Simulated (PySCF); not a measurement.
# How long does ωB97X take for C4H7?

C4H7 (SMILES [CH-]1CCC1) has 11 atoms, and is taken here with a charge of −1 and with spin multiplicity 1. A run at the ωB97X-D3(BJ)/ma-def2-TZVP level (182 basis functions) finished in 7.3 s in PySCF, on 1 thread of an Arm Neoverse V1. Every run below took under a minute.

Neighbour distances: C–C 1.53 to 1.54 Å, C–H 1.10 to 1.13 Å. Single points, run with PySCF 2.14.0 (with in-house routines). Settings: density fitting. Each run used 1 thread of an Arm Neoverse V1.
- M06-L (ma-def2-TZVP, 182 functions; continuum solvent, diethylether): 20 s; energy −156.63767 hartree, HOMO–LUMO gap 2.55 eV
- M06-2X (6-31G*, 70 functions): 1.8 s; energy −156.42092 hartree, HOMO–LUMO gap 7.50 eV
- ωB97X-D3(BJ) (ma-def2-TZVP, 182 functions): 7.3 s; energy −156.67838 hartree, HOMO–LUMO gap 5.39 eV

No ratio to M06-L/ma-def2-TZVP is drawn for M06-2X/6-31G* or ωB97X-D3(BJ)/ma-def2-TZVP, since the runs differ in settings. The highest filled level lies above zero in at least one run, where the extra charge is then held only by the finite basis.

Each time is the wall time of a single run on a shared host, where other jobs can slow it. Results belong to these settings; their convergence is not shown here.
